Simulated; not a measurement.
What PBE and PBE0 cost for C2H8B4

C2H8B4 has 14 atoms, and is taken here with a charge of +1 and with spin multiplicity 2. A run at the PBE0-D4/def2-TZVP level (234 basis functions) needed 6.5 s, on 4 threads of an Arm Neoverse V1.

Neighbour distances include: C–C 1.43 Å, B–C 1.53 to 1.74 Å, B–B 1.74 to 1.79 Å, C–H 1.10 Å. Single points, computed with an electronic-structure code. Settings: def2-TZVP (234 functions); unrestricted; no search from other starts. Hardware for each run: 4 threads of an Arm Neoverse V1.

Method   Energy (hartree)  Wall time  Notes
PBE-D4   −179.86736        4.6 s      started from an earlier run
PBE0-D4  −179.90745        6.5 s
ωB97M-V  −180.02838        17 s       started from an earlier run

No ratio to PBE-D4 is drawn for PBE0-D4 or ωB97M-V, because of different settings or a start from an earlier run.

The starting geometry is the same as above. Geometry optimisation, computed with an electronic-structure code. Settings: def2-SVP (124 functions); unrestricted; no search from other starts. r²SCAN-D4 took 18 s on 4 threads of an Arm Neoverse V1. Result: energy −179.84404 hartree.

The PBE0-D4/def2-TZVP run was launched with:
    dft run in.yaml --threads 4 --pin off --events-out ev --progress --plain --max-ram 4787MiB

Times are wall-clock times, each measured once on a host shared with other jobs, which makes it rough. The program was a development build of December 2026, and later builds may differ in speed. The results hold for the settings shown, and need not be converged.
